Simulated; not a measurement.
# The cost of calculations on YbH2

The system is a crystal of composition YbH2. A run at the r²SCAN level (12 atoms, 6×9×5 k mesh) finished in 64 s, on 1 thread of an Intel Xeon Platinum 8488C (Sapphire Rapids). Every run below took under five minutes.

Cell: 12 atoms, space group Pnma, edges of 5.871, 3.561 and 6.763 Å, angles of 90°, 11.78 Å³ per atom. Single points with forces, stress and field gradients, run with an electronic-structure code. Settings: a 6×9×5 k mesh; no spin polarisation. Each run used 1 thread of an Intel Xeon Platinum 8488C (Sapphire Rapids).

| Method | Basis | Gap (eV) | Pressure (GPa) | Largest force (eV/Å) | Wall time | Notes |
| --- | --- | --- | --- | --- | --- | --- |
| PBE | PAW with unfrozen cores, 300 eV | 0.35 | −2.8 | 0.007 | 79 s |  |
| r²SCAN | PAW, 500 eV | 0.44 | −3.8 | 0.030 | 64 s | also populations |

No cost ratio is given, since the runs differ in settings.

The r²SCAN run was launched with `dft run input.yaml --threads 1 --pin off --max-ram 3072MiB --backend cpu --events-out ev --progress --plain --runs-dir out`.

Times are wall-clock times, each measured once on a host shared with other jobs, which makes it rough. The times of the program are those of a development build of December 2026. Gaps are read on the k mesh, which can miss the band edges. Results belong to these settings; their convergence is not shown here.
